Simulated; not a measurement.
Timings for BGeSiH: PBE, CCSDT(Q) and more

BGeSiH has 4 atoms, and is taken here with a charge of +1 and with spin multiplicity 2. A run at the CCSDT(Q)/cc-pVDZ level (64 basis functions) needed 2.4 min, on 1 thread of an Arm Neoverse V2.

Neighbour distances: Ge–Si 2.27 Å, B–Ge 2.30 Å, B–Si 1.81 Å, B–H 1.19 Å. Single points, computed with an electronic-structure code. Settings: cc-pVDZ (64 functions). Hardware for each run: 1 thread of an Arm Neoverse V2.

Method          Energy (hartree)  Correlation energy (hartree)  Wall time  Notes
BLYP            −2391.57464       –                             11 s       unrestricted
PBE             −2391.01975       –                             11 s       unrestricted
r²SCAN          −2391.45704       –                             41 s       unrestricted
HF              −2389.15944       –                             11 s       unrestricted
B3LYP           −2391.58232       –                             9.5 s      unrestricted
HSE06           −2391.08871       –                             12 s       unrestricted
PBE0            −2391.09557       –                             8.0 s      unrestricted
B2PLYP          −2390.94740       –                             16 s       20 frozen orbitals; unrestricted
MP2             −2389.35887       −0.20894                      18 s       20 frozen orbitals; restricted open-shell
RPA@PBE         −2389.53214       −0.41370                      16 s       20 frozen orbitals; unrestricted
SC-NEVPT2(9,9)  −2389.38126       –                             12 s       frozen core; restricted open-shell
CCSD(T)         −2389.42057       −0.26709                      68 s       20 frozen orbitals; unrestricted
CCSDT(Q)        −2389.42516       −0.27168                      2.4 min    20 frozen orbitals; unrestricted

No ratio to PBE is drawn for the higher levels, because of different settings or searches for a lower state. Some correlated runs don't start from the lowest Hartree–Fock determinant. ⟨S²⟩ of the unrestricted determinant reaches 1.42, against 0.75 for a pure spin state. CCSDT(Q) lies 4.59 millihartree below CCSD(T). The T1 diagnostic reaches 0.080, so coupled cluster is less dependable here than usual.

Another geometry was used too. Neighbour distances: Ge–Si 2.64 Å, B–Ge 1.87 Å, B–Si 1.91 Å, B–H 1.24 Å. Single points, run with an electronic-structure code. Settings: cc-pVTZ (121 functions); unrestricted. Hardware for each run: one NVIDIA H100 GPU and 2 threads of an AMD EPYC 7R13 (Zen 3).

Method   Energy (hartree)  Correlation energy (hartree)  Wall time  Notes
PBE      −2391.09264       –                             12 s
r²SCAN   −2391.53124       –                             16 s       also forces
B3LYP    −2391.65442       –                             9.5 s
B2PLYP   −2391.02900       –                             8.0 s      20 frozen orbitals
RPA@PBE  −2389.67862       −0.50193                      17 s       20 frozen orbitals

No ratio to PBE is drawn for the higher levels, because of different settings or searches for a lower state.

The CCSDT(Q)/cc-pVDZ run was launched with:
    dft run in.yaml --threads 1 --pin off --events-out ev --progress --plain --max-ram 2393MiB

Times are wall-clock times, each measured once on a host shared with other jobs, which makes it rough. Other jobs may have used the GPU too. The times of the program are those of a development build of December 2026. Unless noted, its times include a search for a lower state from other starts. Results belong to these settings; their convergence is not shown here.
